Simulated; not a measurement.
# What PBE and CCSD(T) cost for C3H8BCl

C3H8BCl has 13 atoms, and is taken here as neutral and with spin multiplicity 1. A run at the CCSD(T)/def2-TZVPP level (278 basis functions) needed 3.4 min, on 4 threads of an Arm Neoverse V1.

Neighbour distances include: C–Cl 1.91 Å, B–Cl 2.09 Å, C–C 1.50 Å, B–C 1.56 Å. Single points, run with an electronic-structure code. Hardware for each run: 4 threads of an Arm Neoverse V1.

| Method | Basis | Energy (hartree) | Correlation energy (hartree) | HOMO–LUMO gap (eV) | Dipole (D) | Wall time | Notes |
| --- | --- | --- | --- | --- | --- | --- | --- |
| PBE-D4 | def2-TZVPP (278 functions) | −603.84419 | – | 5.72 | 2.22 | 2.9 s | also forces |
| r²SCAN-D4 | def2-TZVPP (278 functions) | −604.11743 | – | 6.30 | 2.30 | 5.5 s | also forces |
| PBE0-D4 | def2-TZVPP (278 functions) | −603.91047 | – | 8.14 | – | 3.3 s |  |
| ωB97M-V | def2-TZVPP (278 functions) | −604.12896 | – | 12.40 | 2.25 | 13 s | also forces |
| ωB97X-V | def2-TZVPP (278 functions) | −604.13290 | – | 12.75 | – | 9.0 s |  |
| B2PLYP | def2-TZVPP (278 functions) | −603.96335 | – | – | – | 6.5 s | 9 frozen orbitals |
| MP2 | def2-QZVPP (538 functions) | −603.39883 | −0.88651 | – | – | 31 s | 9 frozen orbitals |
| CCSD(T) | def2-TZVPP (278 functions) | −603.41558 | −0.92272 | – | – | 3.4 min | 9 frozen orbitals |

With matching settings and hardware, r²SCAN-D4/def2-TZVPP took about 1.9 times as long as PBE-D4/def2-TZVPP, and ωB97M-V/def2-TZVPP about 4.5 times. No ratio to PBE-D4/def2-TZVPP is drawn for the other higher levels, since the runs differ in settings.

The CCSD(T)/def2-TZVPP run was launched with `dft run in.yaml --threads 4 --pin off --events-out ev --progress --plain --max-ram 10444MiB`.

Each time is the wall time of a single run on a shared host, where other jobs can slow it. The times of the program are those of a development build of December 2026. Unless noted, its times include a search for a lower state from other starts. The results hold for the settings shown, and need not be converged.
